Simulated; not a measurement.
# Timings for Si2H4OCl: LDA, CCSD(T) and more

Si2H4OCl (SMILES [SiH2]O[SiH2]Cl) has 8 atoms, and is taken here as neutral and with spin multiplicity 2. A run at the CCSD(T)/def2-TZVPP level (213 basis functions) took 3.8 min, on 4 threads of an Arm Neoverse V1. Every run below took under five minutes.

Neighbour distances: Si–Cl 2.05 Å, Si–O 1.62 to 1.65 Å, Si–H 1.48 to 1.49 Å. Single points, run with an electronic-structure code. Settings: unrestricted. Each one ran with 4 threads of an Arm Neoverse V1.

| Method | Basis | Energy (hartree) | Correlation energy (hartree) | Dipole (D) | Wall time | Notes |
| --- | --- | --- | --- | --- | --- | --- |
| LDA | def2-TZVPP (213 functions) | −1112.58765 | – | – | 1.7 s |  |
| revPBE-D4 | def2-TZVPP (213 functions) | −1116.74668 | – | – | 3.2 s |  |
| B97M-V | def2-TZVPP (213 functions) | −1116.67317 | – | – | 14 s |  |
| r²SCAN-D4 | def2-TZVPP (213 functions) | −1116.84914 | – | 0.89 | 8.5 s | also forces |
| HSE06-D4 | def2-TZVPP (213 functions) | −1116.46662 | – | – | 5.5 s |  |
| PBE0-D4 | def2-TZVPP (213 functions) | −1116.49147 | – | – | 5.5 s |  |
| r²SCAN0-D4 | def2-TZVPP (213 functions) | −1116.82924 | – | – | 9.5 s |  |
| B2PLYP | def2-TZVPP (213 functions) | −1116.54678 | – | – | 6.5 s | 16 frozen orbitals |
| MP2 | def2-QZVPP (387 functions) | −1115.47305 | −0.69958 | – | 21 s | 16 frozen orbitals |
| RPA@PBE | def2-TZVPP (213 functions) | −1115.78633 | −1.10859 | – | 6.0 s | 16 frozen orbitals |
| CCSD(T) | def2-TZVPP (213 functions) | −1115.45408 | −0.71624 | – | 3.8 min | 16 frozen orbitals |

No ratio to LDA/def2-TZVPP is drawn for the higher levels, because of different settings or searches for a lower state.

The CCSD(T)/def2-TZVPP run was launched with `dft run in.yaml --threads 4 --pin off --events-out ev --progress --plain --max-ram 10444MiB`.

Each time is the wall time of a single run on a shared host, where other jobs can slow it. The program was a development build of December 2026, and later builds may differ in speed. Unless noted, its times include a search for a lower state from other starts. The results hold for the settings shown, and need not be converged.
